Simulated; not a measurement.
# The cost of calculations on LiCl2

LiCl2 has 3 atoms, and is taken here with a charge of −1 and with spin multiplicity 5, which need not be its ground state. A run at the CCSD(T)/def2-TZVPPD level (124 basis functions) finished in 10 s, on 4 threads of an Arm Neoverse V1, building on an earlier run.

No bond of normal length joins Li, Cl and Cl, which come within 4.16 Å. Single points, run with an electronic-structure code. Settings: unrestricted; no search from other starts; started from an earlier run. Hardware for each run: 4 threads of an Arm Neoverse V1.

| Method | Basis | Energy (hartree) | Correlation energy (hartree) | Wall time | Notes |
| --- | --- | --- | --- | --- | --- |
| PBE-D4 | def2-TZVPD (109 functions) | −927.37508 | – | 4.2 s |  |
| revPBE-D4 | def2-TZVPD (109 functions) | −927.61490 | – | 2.5 s |  |
| r²SCAN-D4 | def2-TZVPD (109 functions) | −927.70516 | – | 12 s |  |
| HF | def2-TZVPD (109 functions) | −926.36682 | – | 2.3 s |  |
| CAM-B3LYP-D4 | def2-TZVPD (109 functions) | −927.79196 | – | 3.6 s |  |
| HSE06-D4 | def2-TZVPD (109 functions) | −927.43906 | – | 3.2 s |  |
| ωB97M-V | def2-TZVPD (109 functions) | −927.70015 | – | 15 s |  |
| MP2 | def2-TZVPD (109 functions) | −926.71407 | −0.34724 | 2.1 s | 10 frozen orbitals |
| RPA@PBE | def2-TZVPD (109 functions) | −927.01331 | −0.67438 | 7.5 s | 10 frozen orbitals |
| CCSD(T) | def2-TZVPPD (124 functions) | −926.78709 | −0.41982 | 10 s | 10 frozen orbitals |

No ratio to PBE-D4/def2-TZVPD is drawn for the higher levels, because of different settings or a start from an earlier run. The highest filled level lies above zero in at least one run, where the extra charge is then held only by the finite basis.

The CCSD(T)/def2-TZVPPD run was launched with `dft run in.yaml --threads 4 --pin off --events-out ev --progress --plain --max-ram 3916MiB`.

Each time is the wall time of a single run on a shared host, where other jobs can slow it. The times of the program are those of a development build of December 2026. The results hold for the settings shown, and need not be converged.
